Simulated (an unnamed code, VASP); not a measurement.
C12N6H18: results and run times by method

The system is a disordered cell of composition C12N6H18. A relaxation of the atoms at the r²SCAN-D3(BJ) level (36 atoms, 1×1×1 k mesh) finished in 3.5 min in the unnamed code, on 2 threads of an Arm Neoverse V2.

Starting cell: 36 atoms, edges of 8.788 Å, angles of 90°, 18.85 Å³ per atom. Relaxation of the atoms, computed with the unnamed code. Settings: plane waves to 500 eV with PAW; a 1×1×1 k mesh; no spin polarisation. r²SCAN-D3(BJ) took 3.5 min on 2 threads of an Arm Neoverse V2. Result: gap 7.22 eV.

Another structure of this composition, at the start: 36 atoms, edges of 8.312 Å, angles of 90°, 15.95 Å³ per atom. Relaxation of the atoms, computed with VASP 6.6.1. Settings: plane waves to 520 eV with PAW (C, H, N); a 1×1×1 k mesh; no spin polarisation; PBE-D3(BJ). Result: gap 5.79 eV.

The r²SCAN-D3(BJ) run was launched with:
    dft run input.yaml --threads 2 --pin off --max-ram 5120MiB --backend cpu --events-out ev --progress --plain --runs-dir out

Times are wall-clock times, each measured once on a host shared with other jobs, which makes it rough. The unnamed code was a development build of December 2026, and later builds may differ in speed. Gaps lie between the cell's highest filled and lowest empty level on the k mesh. The 1×1×1 mesh is coarse, and a denser one would cost more. The results hold for the settings shown, and need not be converged.
